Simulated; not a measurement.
# Timings for LiZr4N3: PBE and r²SCAN

The system is a crystal of composition LiZr4N3. A run at the r²SCAN level (8 atoms, 12×12×4 k mesh) needed 23 s, on 1 thread of an Intel Xeon 6975P-C (Granite Rapids). Every run below took under a minute.

Cell: 8 atoms, space group P-3m1, edges of 3.223, 3.223 and 13.292 Å, angles of 90°, 90° and 120°, 14.95 Å³ per atom. Single points with forces and stress, computed with an electronic-structure code. Settings: no spin polarisation. Each one ran with 1 thread of an Intel Xeon 6975P-C (Granite Rapids).

| Method | Basis | k mesh | Gap (eV) | Pressure (GPa) | Largest force (eV/Å) | Wall time |
| --- | --- | --- | --- | --- | --- | --- |
| PBE | PAW, 420 eV | 6×6×2 | none | 0.1 | 0.023 | 2.2 s |
| r²SCAN | PAW, 500 eV | 12×12×4 | none | −0.5 | 0.113 | 23 s |

No ratio is drawn from the two times, since the runs differ in settings.

The r²SCAN run was launched with `dft run input.yaml --threads 1 --pin off --max-ram 2560MiB --backend cpu --events-out ev --progress --plain --runs-dir out`.

Each time is the wall time of a single run on a shared host, where other jobs can slow it. The program was a development build of December 2026, and later builds may differ in speed. The results hold for the settings shown, and need not be converged.
